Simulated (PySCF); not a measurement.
# C2H6F3PSi2: results and run times by method

C2H6F3PSi2 (SMILES FC(F)=C(F)[SiH2][SiH2]P) has 14 atoms, and is taken here as neutral and with spin multiplicity 1. An NMR calculation at the PBE0/pcSseg-1 level (187 basis functions) took 82 s in PySCF, on 1 thread of an Intel Xeon at 2.5 GHz. Every run below took under five minutes.

Neighbour distances include: Si–P 2.27 Å, Si–Si 2.34 Å, Si–C 1.88 Å, C–F 1.30 to 1.35 Å. NMR calculations, computed with PySCF 2.14.0 (with in-house routines). Settings: pcSseg-1 (187 functions); density fitting. Hardware for each run: 1 thread of an Intel Xeon at 2.5 GHz.

| Method | Mean C shielding (ppm) | Mean H shielding (ppm) | HOMO–LUMO gap (eV) | Wall time | Notes |
| --- | --- | --- | --- | --- | --- |
| CAM-B3LYP | 29.0 | 28.01 | 9.22 | 1.7 min |  |
| PBE0 | 34.7 | 27.72 | 6.91 | 82 s | continuum solvent, tetrahydrofuran |

No cost ratio is given, since the runs differ in settings.

Each time is the wall time of a single run on a shared host, where other jobs can slow it. Results belong to these settings; their convergence is not shown here.
